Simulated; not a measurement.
How long does r²SCAN take for Ga31O48?

The system is a supercell of composition Ga31O48. A run at the r²SCAN level (79 atoms, 1×1×1 k mesh) took 4.2 s, on one NVIDIA H100 GPU and 4 threads of an AMD EPYC 7R13 (Zen 3).

Cell: 79 atoms, edges of 10.798 Å, angles of 55.9°, 10.19 Å³ per atom. Single points with forces, run with an electronic-structure code. Settings: a 1×1×1 k mesh; spin-polarised; total moment held. Hardware for each run: one NVIDIA H100 GPU and 4 threads of an AMD EPYC 7R13 (Zen 3).

Method  Basis                         Gap (eV)  Largest force (eV/Å)  Net moment (μB)  Wall time  Notes
PBE     PAW (an earlier set), 420 eV  0.08      0.020                 3.00             2.8 s      started from an earlier run
r²SCAN  PAW (an earlier set), 500 eV  0.13      0.381                 3.00             4.2 s

No cost ratio is given, since the runs differ in settings.

Times are wall-clock times, each measured once on a host shared with other jobs, which makes it rough. Other jobs may have used the GPU too. The times of the program are those of a development build of December 2026. With spin, its times can include a search for a lower state. Gaps lie between the cell's highest filled and lowest empty level on the k mesh. The 1×1×1 mesh is coarse, and a denser one would cost more. Results belong to these settings; their convergence is not shown here.
